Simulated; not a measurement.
# The cost of calculations on C2H2OSn

C2H2OSn (SMILES [Sn]=[C]1CO1) has 6 atoms, and is taken here as neutral and with spin multiplicity 1. A run at the r²SCAN-D4/def2-SVP level (78 basis functions) finished in 1.3 s, on 2 threads of an Intel Xeon at 2.7 GHz. Every run below took under ten seconds.

Neighbour distances: Sn–C 2.02 Å, C–O 1.37 to 1.40 Å, C–C 1.47 Å, C–H 1.08 Å. Single points, run with an electronic-structure code. Hardware for each run: 2 threads of an Intel Xeon at 2.7 GHz.

| Method | Basis | Energy (hartree) | Wall time | Notes |
| --- | --- | --- | --- | --- |
| r²SCAN-D4 | def2-SVP (78 functions) | −366.69773 | 1.3 s | no search from other starts; core potential |
| HF | STO-3G (44 functions) | −6112.95195 | 0.70 s |  |

No ratio is drawn from the two times, since the runs differ in settings.

The r²SCAN-D4/def2-SVP run was launched with `dft run input.yaml --threads 2 --pin off --max-ram 4350MiB --events-out events.jsonl --progress --plain --runs-dir runs`.

Each time is the wall time of a single run on a host shared with other jobs, which makes it rough. The times of the program are those of a development build of December 2026. Unless noted, its times include a search for a lower state from other starts. Results belong to these settings; their convergence is not shown here.
